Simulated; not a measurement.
How long does CCSD(T) take for C6H9N?

C6H9N (SMILES C=C1C=NCCC1) has 16 atoms, and is taken here as neutral and with spin multiplicity 1. A run at the CCSD(T)/def2-SVP level (143 basis functions) needed 39 s, on 2 threads of an Intel Xeon Platinum 8488C (Sapphire Rapids). Every run below took under a minute.

Neighbour distances: C–N 1.28 to 1.46 Å, C–C 1.34 to 1.53 Å, C–H 1.09 to 1.11 Å. Single points, computed with an electronic-structure code. Each run used 2 threads of an Intel Xeon Platinum 8488C (Sapphire Rapids).

Method   Basis                       Energy (hartree)  Correlation energy (hartree)  Wall time  Notes
MP2      def2-TZVPP (343 functions)  −288.15170        −1.18348                      21 s       7 frozen orbitals
CCSD(T)  def2-SVP (143 functions)    −287.72914        −1.07683                      39 s       7 frozen orbitals

No cost ratio is given, since the runs differ in settings.

Another geometry was used too. Neighbour distances: C–N 1.26 to 1.44 Å, C–C 1.33 to 1.53 Å, C–H 1.08 to 1.10 Å. Single point, run with an electronic-structure code. Settings: def2-SVP (143 functions); no search from other starts. r²SCAN-D4 took 2.6 s on 2 threads of an Intel Xeon Platinum 8488C (Sapphire Rapids). Result: energy −288.38716 hartree.

The CCSD(T)/def2-SVP run was launched with:
    dft run input.yaml --threads 2 --pin off --max-ram 5220MiB --events-out events.jsonl --progress --plain --runs-dir runs

Times are wall-clock times, each measured once on a host shared with other jobs, which makes it rough. The program was a development build of December 2026, and later builds may differ in speed. Unless noted, its times include a search for a lower state from other starts. Results belong to these settings; their convergence is not shown here.
